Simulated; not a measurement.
# Timings for CuAl15N16: PBE, HSE06 and more

The system is a supercell of composition CuAl15N16. A run at the HSE06 level (32 atoms, 1×1×1 shifted k mesh) took 20 s, on 8 threads of an Intel Xeon 6975P-C (Granite Rapids), building on an earlier run. Every run below took under a minute.

Cell: 32 atoms, edges of 6.260, 6.260 and 10.035 Å, angles of 90°, 90° and 120°, 10.64 Å³ per atom. Single points with forces, run with an electronic-structure code. Settings: a 1×1×1 shifted k mesh; spin-polarised; total moment held. Each run used 8 threads of an Intel Xeon 6975P-C (Granite Rapids).

| Method | Basis | Gap (eV) | Largest force (eV/Å) | Net moment (μB) | Wall time | Notes |
| --- | --- | --- | --- | --- | --- | --- |
| LDA | PAW (an earlier set), 420 eV | 0.58 | 0.190 | 2.00 | 1.9 s |  |
| PBE | PAW (an earlier set), 550 eV | 0.71 | 0.010 | 2.00 | 2.6 s |  |
| r²SCAN | PAW (an earlier set), 500 eV | 1.06 | 0.083 | 2.00 | 4.0 s |  |
| HSE06 | PAW (an earlier set), 420 eV | 2.35 | 0.210 | 2.00 | 20 s | started from an earlier run; also populations, field gradients and analysis of states |

No ratio to PBE is drawn for r²SCAN or HSE06, since the runs differ in settings. The gap is 1.77 eV wider with HSE06 than with LDA.

The HSE06 run was launched with `dft run input.yaml --threads 8 --pin off --max-ram 18841MiB --backend cpu --events-out ev --progress --plain --runs-dir out`.

Times are wall-clock times, each measured once on a host shared with other jobs, which makes it rough. The program was a development build of December 2026, and later builds may differ in speed. With spin, its times can include a search for a lower state. Gaps lie between the cell's highest filled and lowest empty level on the k mesh. The 1×1×1 mesh is coarse, and a denser one would cost more. Results belong to these settings; their convergence is not shown here.
